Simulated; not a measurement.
# The cost of calculations on RuCu3

The system is a crystal of composition RuCu3. A relaxation of cell and atoms at the r²SCAN level (4 atoms, 6×6×6 k mesh) took 43 s, on 1 thread of an Arm Neoverse V1. Every run below took under a minute.

Starting cell: 4 atoms, space group Fm-3m, edges of 4.360 Å, angles of 60°, 14.65 Å³ per atom. Relaxations of cell and atoms, computed with an electronic-structure code. Settings: a 6×6×6 k mesh; no spin polarisation. Each run used 1 thread of an Arm Neoverse V1.
- PBE (plane waves to 420 eV with PAW): 12 s; relaxed volume 12.67 Å³/atom, no gap
- r²SCAN (plane waves to 500 eV with PAW): 43 s; relaxed volume 12.21 Å³/atom, no gap

No cost ratio is given, since the runs differ in settings.

The r²SCAN run was launched with `dft run input.yaml --threads 1 --pin off --max-ram 2560MiB --backend cpu --events-out ev --progress --plain --runs-dir out`.

Times are wall-clock times, each measured once on a shared host, where other jobs can slow it. The program was a development build of December 2026, and later builds may differ in speed. Results belong to these settings; their convergence is not shown here.
